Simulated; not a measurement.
# C2H10N2O2Si at 2 levels of theory: results, times and hardware

C2H10N2O2Si has 17 atoms, and is taken here as neutral and with spin multiplicity 1. A geometry optimisation at the B3LYP-D4/6-31G level (87 basis functions) needed 4.0 min, on 1 thread of an Arm Neoverse V2. Every run below took under five minutes.

Neighbour distances at the start include: Si–O 1.68 Å, Si–N 1.82 Å, C–O 1.42 Å, N–H 1.06 Å. Geometry optimisation, run with an electronic-structure code. Settings: 6-31G (87 functions). B3LYP-D4 took 4.0 min on 1 thread of an Arm Neoverse V2. Result: energy −631.67300 hartree, dipole 0.45 D.

Neighbour distances at the start include: Si–O 1.68 Å, Si–N 1.82 Å, C–O 1.42 Å, N–H 1.06 Å. Geometry optimisation, computed with an electronic-structure code. Settings: STO-3G (49 functions). HF took 54 s on 1 thread of an Arm Neoverse N1. Result: energy −621.49639 hartree, dipole 1.63 D.

The B3LYP-D4/6-31G run was launched with `dft run input.yaml --threads 1 --pin off --max-ram 2048MiB --backend cpu --events-out ev --progress --plain --runs-dir out`.

Times are wall-clock times, each measured once on a shared host, where other jobs can slow it. The program was a development build of December 2026, and later builds may differ in speed. Unless noted, its times include a search for a lower state from other starts. Results belong to these settings; their convergence is not shown here.
